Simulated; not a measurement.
# The cost of calculations on Pt2Si

Pt2Si has 3 atoms, and is taken here with a charge of +1 and with spin multiplicity 2. A run at the PBE0-D4/def2-TZVP level (117 basis functions) took 4.1 s, on 4 threads of an Arm Neoverse V1.

Neighbour distances: Pt–Si 2.07 Å. Single points, run with an electronic-structure code. Settings: def2-TZVP (117 functions); unrestricted; core potential. Each one ran with 4 threads of an Arm Neoverse V1.
- PBE-D4 (no search from other starts; started from an earlier run): 1.8 s; energy −527.90330 hartree
- r²SCAN-D4 (no search from other starts; started from an earlier run): 4.9 s; energy −528.02059 hartree
- PBE0-D4: 4.1 s; energy −527.80353 hartree

No ratio to PBE-D4 is drawn for r²SCAN-D4 or PBE0-D4, because of different settings or a start from an earlier run.

The PBE0-D4 run was launched with `dft run in.yaml --threads 4 --pin off --events-out ev --progress --plain --max-ram 3916MiB`.

Each time is the wall time of a single run on a shared host, where other jobs can slow it. The program was a development build of December 2026, and later builds may differ in speed. Unless noted, its times include a search for a lower state from other starts. Results belong to these settings; their convergence is not shown here.
